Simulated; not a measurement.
CH5IS at 10 levels of theory: results, times and hardware

CH5IS (SMILES CI.S) has 8 atoms, and is taken here as neutral and with spin multiplicity 1. A run at the CCSD(T)/def2-TZVPPD level (232 basis functions) finished in 2.4 min, on 4 threads of an Arm Neoverse V1. Every run below took under five minutes.

Neighbour distances: C–I 2.13 Å, S–H 1.34 to 1.35 Å, C–H 1.09 Å. No bond of normal length joins H2S and CH3I, which come within 2.71 Å. Single points, computed with an electronic-structure code. Settings: core potential. Each run used 4 threads of an Arm Neoverse V1.

Method     Basis                        Energy (hartree)  Correlation energy (hartree)  HOMO–LUMO gap (eV)  Wall time  Notes
BLYP-D4    def2-TZVPPD (232 functions)  −736.96665        –                             –                   2.3 s
PBE-D4     def2-TZVPPD (232 functions)  −736.79947        –                             –                   2.0 s
B97M-V     def2-TZVPPD (232 functions)  −736.92533        –                             –                   9.0 s
r²SCAN-D4  def2-TZVPPD (232 functions)  −737.10211        –                             –                   4.2 s
B3LYP-D4   def2-TZVPPD (232 functions)  −737.17220        –                             –                   3.2 s
HSE06-D4   def2-TZVPPD (232 functions)  −736.85427        –                             –                   3.0 s
PBE0-D4    def2-TZVPPD (232 functions)  −736.86648        –                             6.45                3.1 s
B2PLYP     def2-TZVPPD (232 functions)  −736.70664        –                             –                   5.5 s      10 frozen orbitals
MP2        def2-QZVPPD (398 functions)  −736.08984        −1.07797                      –                   15 s       10 frozen orbitals
CCSD(T)    def2-TZVPPD (232 functions)  −735.91655        −0.91874                      –                   2.4 min    10 frozen orbitals

At the same numerical settings on the same kind of machine, PBE0-D4/def2-TZVPPD took about 1.5 times as long as PBE-D4/def2-TZVPPD, B2PLYP/def2-TZVPPD about 2.7 times and CCSD(T)/def2-TZVPPD about 71 times. No ratio to PBE-D4/def2-TZVPPD is drawn for MP2/def2-QZVPPD, since the runs differ in settings.

The CCSD(T)/def2-TZVPPD run was launched with:
    dft run in.yaml --threads 4 --pin off --events-out ev --progress --plain --max-ram 9574MiB

Times are wall-clock times, each measured once on a shared host, where other jobs can slow it. The program was a development build of December 2026, and later builds may differ in speed. Unless noted, its times include a search for a lower state from other starts. The results hold for the settings shown, and need not be converged.
